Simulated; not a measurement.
# Timings for GeSiPH5O: r²SCAN, CCSD(T) and more

GeSiPH5O (SMILES [SiH3][O][Ge]#[PH2]) has 9 atoms, and is taken here as neutral and with spin multiplicity 1. A run at the CCSD(T)/def2-SVP level (107 basis functions) needed 11 s, on 2 threads of an AMD EPYC 7R43 (Zen 3). Every run below took under a minute.

Neighbour distances include: Ge–P 2.39 Å, Ge–O 1.82 Å, Si–O 1.67 Å, P–H 1.43 Å. Single points, computed with an electronic-structure code. Each one ran with 2 threads of an AMD EPYC 7R43 (Zen 3).

| Method | Basis | Energy (hartree) | Correlation energy (hartree) | HOMO–LUMO gap (eV) | Dipole (D) | Wall time | Notes |
| --- | --- | --- | --- | --- | --- | --- | --- |
| PBE0 | def2-TZVPD (225 functions) | −2785.58320 | – | 3.96 | 0.85 | 10 s | also forces |
| MP2 | def2-TZVPP (233 functions) | −2783.67354 | −0.75032 | – | – | 7.8 s | 20 frozen orbitals |
| CCSD(T) | def2-SVP (107 functions) | −2783.01442 | −0.67959 | – | – | 11 s | 20 frozen orbitals |

No ratio to PBE0/def2-TZVPD is drawn for MP2/def2-TZVPP or CCSD(T)/def2-SVP, since the runs differ in settings.

Another geometry was used too. Neighbour distances include: Ge–P 2.39 Å, Ge–O 1.76 Å, Si–O 1.63 Å, P–H 1.39 to 1.40 Å. Single point, computed with an electronic-structure code. Settings: def2-SVP (107 functions); no search from other starts. r²SCAN-D4 took 2.2 s on 2 threads of an AMD EPYC 7R43 (Zen 3). Result: energy −2785.49993 hartree, HOMO–LUMO gap 2.39 eV.

The CCSD(T)/def2-SVP run was launched with `dft run input.yaml --threads 2 --pin off --max-ram 4350MiB --events-out events.jsonl --progress --plain --runs-dir runs`.

Times are wall-clock times, each measured once on a host shared with other jobs, which makes it rough. The times of the program are those of a development build of December 2026. Unless noted, its times include a search for a lower state from other starts. Results belong to these settings; their convergence is not shown here.
